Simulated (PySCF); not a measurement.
C6H10OSi: results and run times by method

C6H10OSi (SMILES C=CCO[SiH2]C#CC) has 18 atoms, and is taken here as neutral and with spin multiplicity 1. A TDDFT calculation at the PBE0/def2-SVPD level (247 basis functions) needed 55 s in PySCF, on 1 thread of an Arm Neoverse V1. Every run below took under a minute.

Neighbour distances include: Si–O 1.62 Å, Si–C 1.84 Å, C–O 1.39 Å, C–C 1.20 to 1.50 Å. TDDFT calculations with polarisability, run with PySCF 2.14.0 (with in-house routines). Settings: density fitting. Each one ran with 1 thread of an Arm Neoverse V1.

Method     Basis                         Lowest singlet excitation (eV)  HOMO–LUMO gap (eV)  Wall time  Notes
CAM-B3LYP  ANO-RCC-VDZP (166 functions)  5.93                            9.65                33 s       1 singlet
PBE0       def2-SVPD (247 functions)     5.90                            7.45                55 s       6 singlets and 2 triplets

No ratio is drawn from the two times, since the runs differ in settings.

Times are wall-clock times, each measured once on a host shared with other jobs, which makes it rough. The results hold for the settings shown, and need not be converged.
